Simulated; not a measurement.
# GaBNH5: results and run times by method

GaBNH5 has 8 atoms, and is taken here as neutral and with spin multiplicity 1. A run at the CCSD(T)/def2-TZVPP level (180 basis functions) needed 52 s, on 2 threads of an Arm Neoverse V1.

Neighbour distances include: Ga–N 1.82 Å, Ga–B 2.08 Å, Ga–H 1.57 Å, N–H 1.01 Å. Single points, run with an electronic-structure code. Settings: def2-TZVPP (180 functions). Each one ran with 2 threads of an Arm Neoverse V1.

| Method | Energy (hartree) | Correlation energy (hartree) | HOMO–LUMO gap (eV) | Wall time | Notes |
| --- | --- | --- | --- | --- | --- |
| PBE-D4 | −2007.05599 | – | – | 2.0 s |  |
| r²SCAN-D4 | −2007.40283 | – | – | 3.9 s |  |
| B3LYP-D4 | −2007.53596 | – | – | 2.9 s |  |
| PBE0-D4 | −2007.10888 | – | 5.00 | 2.7 s |  |
| ωB97M-V | −2007.31332 | – | – | 8.5 s |  |
| CCSD(T) | −2005.89935 | −0.59708 | – | 52 s | 11 frozen orbitals |

With matching settings and hardware, r²SCAN-D4 took about 2.0 times as long as PBE-D4, ωB97M-V about 4.3 times and CCSD(T) about 27 times.

The CCSD(T) run was launched with `dft run in.yaml --threads 2 --pin off --events-out ev --progress --plain --max-ram 4352MiB`.

Each time is the wall time of a single run on a shared host, where other jobs can slow it. The program was a development build of December 2026, and later builds may differ in speed. Unless noted, its times include a search for a lower state from other starts. The results hold for the settings shown, and need not be converged.
